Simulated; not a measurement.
What PBE and CCSD(T) cost for C2H2O2SSe

C2H2O2SSe (SMILES C#CS.O=[Se]=O) has 8 atoms, and is taken here as neutral and with spin multiplicity 1. A run at the CCSD(T)/def2-SVP level (116 basis functions) needed 67 s, on 1 thread of an Intel Xeon at 2.5 GHz (Skylake/Cascade Lake). Every run below took under five minutes.

Neighbour distances include: Se–O 1.57 to 1.59 Å, C–S 1.69 Å, C–C 1.20 Å, S–H 1.35 Å. No bond of normal length joins C2H2S and SeO2, which come within 1.76 Å. Single points, computed with an electronic-structure code. Settings: def2-SVP (116 functions). Each run used 1 thread of an Intel Xeon at 2.5 GHz (Skylake/Cascade Lake).

Method           Energy (hartree)  Correlation energy (hartree)  Wall time  Notes
PBE-D3(BJ)       −3026.08762       –                             5.7 s
B97M-V           −3026.25855       –                             21 s
HF               −3023.18012       –                             6.3 s
B3LYP-D3(BJ)     −3026.90235       –                             7.8 s
PBE0-D3(BJ)-ATM  −3026.16889       –                             9.3 s
ωB97X            −3026.80218       –                             17 s
B2PLYP           −3026.11108       –                             12 s       18 frozen orbitals
RPA@PBE          −3024.62443       −1.52118                      21 s       18 frozen orbitals
CCSD(T)          −3024.25671       −1.07659                      67 s       18 frozen orbitals

At the same numerical settings on the same kind of machine, PBE0-D3(BJ)-ATM took about 0.44 times as long as B97M-V, and B2PLYP about 0.58 times. A ratio under one can come from fewer iterations or a quieter host. No ratio to B97M-V is drawn for RPA@PBE or CCSD(T), because of different settings or searches for a lower state.

The CCSD(T) run was launched with:
    dft run input.yaml --threads 1 --pin off --max-ram 2610MiB --events-out events.jsonl --progress --plain --runs-dir runs

Each time is the wall time of a single run on a shared host, where other jobs can slow it. The times of the program are those of a development build of December 2026. Unless noted, its times include a search for a lower state from other starts. The results hold for the settings shown, and need not be converged.
